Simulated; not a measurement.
# Timings for C4H3B: PBE, CCSD(T) and more

C4H3B has 8 atoms, and is taken here as neutral and with spin multiplicity 1. A run at the CCSD(T)/def2-TZVPP level (197 basis functions) needed 84 s, on 2 threads of an Arm Neoverse V1. Every run below took under five minutes.

Neighbour distances: C–C 1.32 to 1.46 Å, B–C 1.46 to 1.68 Å, C–H 1.07 to 1.08 Å. Single points, run with an electronic-structure code. Settings: def2-TZVPP (197 functions). Hardware for each run: 2 threads of an Arm Neoverse V1.

| Method | Energy (hartree) | Correlation energy (hartree) | HOMO–LUMO gap (eV) | Wall time | Notes |
| --- | --- | --- | --- | --- | --- |
| PBE-D4 | −178.75156 | – | – | 2.3 s |  |
| r²SCAN-D4 | −178.87778 | – | – | 4.7 s |  |
| B3LYP-D4 | −178.99922 | – | – | 5.5 s |  |
| PBE0-D4 | −178.76151 | – | 5.07 | 3.0 s |  |
| ωB97M-V | −178.91023 | – | – | 11 s |  |
| CCSD(T) | −178.56709 | −0.77201 | – | 84 s | 5 frozen orbitals |

At the same numerical settings on the same kind of machine, r²SCAN-D4 took about 2.1 times as long as PBE-D4, ωB97M-V about 4.9 times and CCSD(T) about 37 times.

The CCSD(T) run was launched with `dft run in.yaml --threads 2 --pin off --events-out ev --progress --plain --max-ram 4352MiB`.

Each time is the wall time of a single run on a shared host, where other jobs can slow it. The program was a development build of December 2026, and later builds may differ in speed. Unless noted, its times include a search for a lower state from other starts. The results hold for the settings shown, and need not be converged.
